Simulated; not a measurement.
# What PBE and CCSD(T) cost for SnH3S

SnH3S has 5 atoms, and is taken here with a charge of −1 and with spin multiplicity 1. A run at the CCSD(T)/def2-TZVPPD level (158 basis functions) finished in 26 s, on 2 threads of an Intel Xeon Platinum 8375C (Ice Lake).

Neighbour distances: Sn–S 2.58 Å, Sn–H 1.80 Å, S–H 1.34 Å. Single points, run with an electronic-structure code. Settings: def2-TZVPPD (158 functions); core potential. Each one ran with 2 threads of an Intel Xeon Platinum 8375C (Ice Lake).
- PBE-D4: 1.8 s; energy −614.19797 hartree
- r²SCAN-D4: 3.1 s; energy −614.42567 hartree
- B3LYP-D4: 2.6 s; energy −614.48101 hartree
- PBE0-D4: 2.7 s; energy −614.23932 hartree, HOMO–LUMO gap 4.40 eV
- ωB97M-V: 7.0 s; energy −614.29121 hartree
- CCSD(T) (9 frozen orbitals): 26 s; energy −613.25469 hartree, correlation energy −0.57121 hartree

With matching settings and hardware, r²SCAN-D4 took about 1.7 times as long as PBE-D4, ωB97M-V about 4.0 times and CCSD(T) about 15 times.

The CCSD(T) run was launched with `dft run in.yaml --threads 2 --pin off --events-out ev --progress --plain --max-ram 4352MiB`.

Each time is the wall time of a single run on a shared host, where other jobs can slow it. The program was a development build of December 2026, and later builds may differ in speed. Unless noted, its times include a search for a lower state from other starts. The results hold for the settings shown, and need not be converged.
